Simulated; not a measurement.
# What PBE and PBE0 cost for C2H4OSi

C2H4OSi has 8 atoms, and is taken here as neutral and with spin multiplicity 1. A geometry optimisation at the PBE0-D4/def2-TZVP level (154 basis functions) finished in 3.2 min, on 2 threads of an Intel Xeon Platinum 8259CL (Cascade Lake).

Neighbour distances at the start include: Si–O 1.80 Å, C–O 1.43 Å, C–C 1.27 Å, Si–H 1.48 to 1.50 Å. Geometry optimisation, run with an electronic-structure code. Settings: def2-TZVP (154 functions). PBE0-D4 took 3.2 min on 2 threads of an Intel Xeon Platinum 8259CL (Cascade Lake). Result: energy −443.02769 hartree, dipole 2.33 D.

Neighbour distances at the start include: Si–O 1.85 Å, C–O 1.31 Å, C–C 1.16 Å, Si–H 1.48 to 1.49 Å. Geometry optimisation, run with an electronic-structure code. Settings: def2-SVP (80 functions). PBE-D4 took 13 s on 2 threads of an Intel Xeon Platinum 8259CL (Cascade Lake). Result: energy −442.56109 hartree, dipole 9.44 D.

The PBE0-D4/def2-TZVP run was launched with `dft run in.yaml --threads 2 --pin off --events-out ev --progress --plain --max-ram 4352MiB`.

Times are wall-clock times, each measured once on a shared host, where other jobs can slow it. The program was a development build of December 2026, and later builds may differ in speed. Unless noted, its times include a search for a lower state from other starts. The results hold for the settings shown, and need not be converged.
